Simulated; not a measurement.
# The cost of calculations on Li2MgGa

The system is a crystal of composition Li2MgGa. A relaxation of cell and atoms at the r²SCAN level (4 atoms, 12×12×12 k mesh) took 67 s, on 1 thread of an Arm Neoverse V2. Every run below took under five minutes.

Starting cell: 4 atoms, space group F-43m, edges of 4.577 Å, angles of 60°, 16.95 Å³ per atom. Relaxations of cell and atoms, computed with an electronic-structure code. Settings: a 12×12×12 k mesh; no spin polarisation. Each run used 1 thread of an Arm Neoverse V2.

| Method | Basis | Relaxed volume (Å³/atom) | Gap (eV) | Wall time |
| --- | --- | --- | --- | --- |
| PBE | PAW, 420 eV | 17.49 | none | 26 s |
| r²SCAN | PAW, 500 eV | 17.15 | none | 67 s |

No ratio is drawn from the two times, since the runs differ in settings.

The r²SCAN run was launched with `dft run input.yaml --threads 1 --pin off --max-ram 2560MiB --backend cpu --events-out ev --progress --plain --runs-dir out`.

Times are wall-clock times, each measured once on a host shared with other jobs, which makes it rough. The times of the program are those of a development build of December 2026. Results belong to these settings; their convergence is not shown here.
